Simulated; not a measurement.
# Timings for Cd4Se: PBE and r²SCAN

The system is a crystal of composition Cd4Se. A run at the r²SCAN level (5 atoms, 12×12×4 k mesh) took 64 s, on 1 thread of an Arm Neoverse V1. Every run below took under five minutes.

Cell: 5 atoms, space group P-3m1, edges of 4.194, 4.194 and 8.479 Å, angles of 90°, 90° and 120°, 25.83 Å³ per atom. Single points with forces and stress, computed with an electronic-structure code. Settings: a 12×12×4 k mesh; no spin polarisation. Hardware for each run: 1 thread of an Arm Neoverse V1.

| Method | Basis | Gap (eV) | Pressure (GPa) | Largest force (eV/Å) | Wall time | Notes |
| --- | --- | --- | --- | --- | --- | --- |
| PBE | PAW, 420 eV | none | 0.0 | 0.002 | 1.9 min | also bands on a path, DOS, Bader charges, populations and fields on a grid |
| r²SCAN | PAW, 500 eV | none | −1.7 | 0.061 | 64 s |  |

No ratio is drawn from the two times, since the runs differ in settings.

The r²SCAN run was launched with `dft run input.yaml --threads 1 --pin off --max-ram 2560MiB --backend cpu --events-out ev --progress --plain --runs-dir out`.

Each time is the wall time of a single run on a host shared with other jobs, which makes it rough. The times of the program are those of a development build of December 2026. The results hold for the settings shown, and need not be converged.
